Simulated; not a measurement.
Timings for C2H9BrOSi2: r²SCAN, CCSD(T) and more

C2H9BrOSi2 (SMILES CO[SiH2][SiH](C)Br) has 15 atoms, and is taken here as neutral and with spin multiplicity 1. A run at the CCSD(T)/def2-SVP level (155 basis functions) needed 41 s, on 4 threads of an Arm Neoverse V1. Every run below took under a minute.

Neighbour distances include: Si–Br 2.26 Å, Si–Si 2.35 Å, Si–O 1.66 Å, Si–C 1.87 Å. Single points, computed with an electronic-structure code. Each run used 4 threads of an Arm Neoverse V1.

Method   Basis                       Energy (hartree)  Correlation energy (hartree)  Wall time  Notes
MP2      def2-TZVPP (351 functions)  −3307.40792       −1.10856                      11 s       22 frozen orbitals
CCSD(T)  def2-SVP (155 functions)    −3306.57888       −0.98809                      41 s       22 frozen orbitals

No ratio is drawn from the two times, since the runs differ in settings.

Another geometry was used too. Neighbour distances include: Si–Br 2.25 Å, Si–Si 2.29 Å, Si–O 1.62 Å, Si–C 1.90 Å. Single point, run with an electronic-structure code. Settings: def2-SVP (155 functions); no search from other starts. r²SCAN-D4 took 2.4 s on 4 threads of an Arm Neoverse V1. Result: energy −3309.30584 hartree.

The CCSD(T)/def2-SVP run was launched with:
    dft run input.yaml --threads 4 --pin off --max-ram 7830MiB --events-out events.jsonl --progress --plain --runs-dir runs

Times are wall-clock times, each measured once on a host shared with other jobs, which makes it rough. The program was a development build of December 2026, and later builds may differ in speed. Unless noted, its times include a search for a lower state from other starts. The results hold for the settings shown, and need not be converged.
